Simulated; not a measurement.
# C2H9OSi: results and run times by method

C2H9OSi (SMILES CC[OH+][SiH3]) has 13 atoms, and is taken here with a charge of +1 and with spin multiplicity 1. A run at the r²SCAN-D4/def2-SVP level (105 basis functions) finished in 1.5 s, on 2 threads of an Arm Neoverse V2.

Neighbour distances include: Si–O 1.81 Å, C–O 1.46 Å, C–C 1.51 Å, Si–H 1.45 to 1.46 Å. Single points, run with an electronic-structure code. Each run used 2 threads of an Arm Neoverse V2.
- r²SCAN-D4 (def2-SVP, 105 functions; no search from other starts): 1.5 s; energy −445.74815 hartree
- HF (STO-3G, 33 functions): 0.12 s; energy −439.36601 hartree

No cost ratio is given, since the runs differ in settings.

The r²SCAN-D4/def2-SVP run was launched with `dft run input.yaml --threads 2 --pin off --max-ram 4350MiB --events-out events.jsonl --progress --plain --runs-dir runs`.

Times are wall-clock times, each measured once on a host shared with other jobs, which makes it rough. The times of the program are those of a development build of December 2026. Unless noted, its times include a search for a lower state from other starts. Results belong to these settings; their convergence is not shown here.
